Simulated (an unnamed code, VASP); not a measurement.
# B32P32H at 3 levels of theory: results, times and hardware

The system is a supercell of composition B32P32H. A run at the HSE06 level (65 atoms, 1×1×1 k mesh) needed 10 min in VASP, on one NVIDIA H100 GPU and 4 MPI ranks on an AMD EPYC 7R13 (Zen 3).

Cell: 65 atoms, edges of 9.040 Å, angles of 90°, 11.37 Å³ per atom. Single points with forces, stress and populations, computed with VASP 6.6.1. Settings: plane waves to 420 eV with PAW (B, H, P); a 1×1×1 k mesh; spin-polarised.

| Method | Gap (eV) | Pressure (GPa) | Largest force (eV/Å) | Net moment (μB) | Wall time | Hardware | Notes |
| --- | --- | --- | --- | --- | --- | --- | --- |
| PBEsol | – | 2.3 | 0.232 | 0.77 | 4.8 min | 1 MPI rank, Intel Xeon (Emerald Rapids) |  |
| HSE06 | 1.22 | 1.9 | 0.186 | 1.00 | 10 min | 1 × NVIDIA H100 + 4 MPI ranks, AMD EPYC 7R13 (Zen 3) | PRECFOCK = Fast; also fields on a grid |

No cost ratio is given, since the runs differ in hardware and settings. The time of HSE06 includes a first step with PBE, which took 2.8 min.

The cell is the same as above. Single points with forces and populations, run with the unnamed code. Settings: spin-polarised. Each one ran with one NVIDIA H100 GPU and 2 threads of an AMD EPYC 7R13 (Zen 3).

| Method | Basis | k mesh | Gap (eV) | Largest force (eV/Å) | Net moment (μB) | Notes |
| --- | --- | --- | --- | --- | --- | --- |
| PBEsol | PAW, 420 eV | 2×2×2 shifted | 0.56 | 0.191 | 1.00 | also stress |
| r²SCAN | PAW, 500 eV | 1×1×1 shifted | 1.35 | 0.112 | 1.00 | symmetry off; also analysis of states |

Each step of the HSE06 run was launched with `mpirun -np 4 vasp_gam > vasp.out`.

Times are wall-clock times, each measured once on a shared host, where other jobs can slow it. Other jobs may have used the GPU too. Gaps lie between the cell's highest filled and lowest empty level on the k mesh. Results belong to these settings; their convergence is not shown here.
